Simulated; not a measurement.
# How long does HSE06 take for Si2H6SO?

Si2H6SO has 10 atoms, and is taken here with a charge of +1 and with spin multiplicity 2. A run at the HSE06/6-31G level (60 basis functions) needed 2.8 s, on 2 threads of an AMD EPYC 9B14. Every run below took under a minute.

Neighbour distances include: Si–S 2.15 Å, Si–Si 2.34 Å, Si–O 1.65 Å, S–H 1.34 Å. Single point, run with an electronic-structure code. Settings: 6-31G (60 functions); unrestricted. HSE06 took 2.8 s on 2 threads of an AMD EPYC 9B14. Result: energy −1055.02602 hartree.

Another geometry was used too. Neighbour distances include: Si–S 2.55 Å, Si–Si 2.33 Å, Si–O 1.61 Å, S–H 1.56 Å. No bond of normal length joins Si2H4SO, H and H, which come within 1.84 Å. The geometry need not be a minimum. Single point, run with an electronic-structure code. Settings: 6-31G* (80 functions); unrestricted. wPBEh took 11 s on 2 threads of an AMD EPYC 9B14. Result: energy −1055.06450 hartree.

The HSE06/6-31G run was launched with `dft run in.yaml --threads 2 --pin off --events-out ev --progress --plain --max-ram 4352MiB`.

Each time is the wall time of a single run on a host shared with other jobs, which makes it rough. The program was a development build of December 2026, and later builds may differ in speed. Unless noted, its times include a search for a lower state from other starts. Results belong to these settings; their convergence is not shown here.
